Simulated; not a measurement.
# What PBE and r²SCAN cost for Si3Se2

The system is a crystal of composition Si3Se2. A run at the r²SCAN level (5 atoms, 12×12×12 k mesh) took 3.0 min, on 1 thread of an Intel Xeon at 2.5 GHz (Skylake/Cascade Lake).

Cell: 5 atoms, space group I-4m2, edges of 9.952 Å, angles of 158.3°, 158.3° and 30.9°, 26.91 Å³ per atom. Single points with forces and stress, computed with an electronic-structure code. Settings: a 12×12×12 k mesh; no spin polarisation. Hardware for each run: 1 thread of an Intel Xeon at 2.5 GHz (Skylake/Cascade Lake).

| Method | Basis | Gap (eV) | Pressure (GPa) | Largest force (eV/Å) | Wall time | Notes |
| --- | --- | --- | --- | --- | --- | --- |
| PBE | PAW, 420 eV | none | 0.0 | 0.000 | 15 min | also bands on a path, DOS, Bader charges, populations and fields on a grid |
| r²SCAN | PAW, 500 eV | 0.37 | −1.4 | 0.229 | 3.0 min |  |

No cost ratio is given, since the runs differ in settings. A busy host probably lengthened the run of PBE.

The r²SCAN run was launched with `dft run input.yaml --threads 1 --pin off --max-ram 2560MiB --backend cpu --events-out ev --progress --plain --runs-dir out`.

Times are wall-clock times, each measured once on a shared host, where other jobs can slow it. The program was a development build of December 2026, and later builds may differ in speed. Gaps are read on the k mesh, which can miss the band edges. Results belong to these settings; their convergence is not shown here.
